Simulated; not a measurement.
# How long does r²SCAN take for C7H7B?

C7H7B (SMILES BC=C(C#C)C=C=C) has 15 atoms, and is taken here as neutral and with spin multiplicity 1. A run at the r²SCAN-D4/def2-SVP level (147 basis functions) finished in 1.9 s, on 4 threads of an Intel Xeon Platinum 8259CL (Cascade Lake). Every run below took under ten seconds.

Neighbour distances: C–C 1.20 to 1.46 Å, B–C 1.53 Å, C–H 1.05 to 1.09 Å, B–H 1.17 Å. Single points, computed with an electronic-structure code. Each run used 4 threads of an Intel Xeon Platinum 8259CL (Cascade Lake).
- r²SCAN-D4 (def2-SVP, 147 functions; no search from other starts): 1.9 s; energy −295.23022 hartree
- HF (STO-3G, 47 functions): 0.26 s; energy −290.04451 hartree

No ratio is drawn from the two times, since the runs differ in settings.

The r²SCAN-D4/def2-SVP run was launched with `dft run input.yaml --threads 4 --pin off --max-ram 7830MiB --events-out events.jsonl --progress --plain --runs-dir runs`.

Times are wall-clock times, each measured once on a host shared with other jobs, which makes it rough. The times of the program are those of a development build of December 2026. Unless noted, its times include a search for a lower state from other starts. Results belong to these settings; their convergence is not shown here.
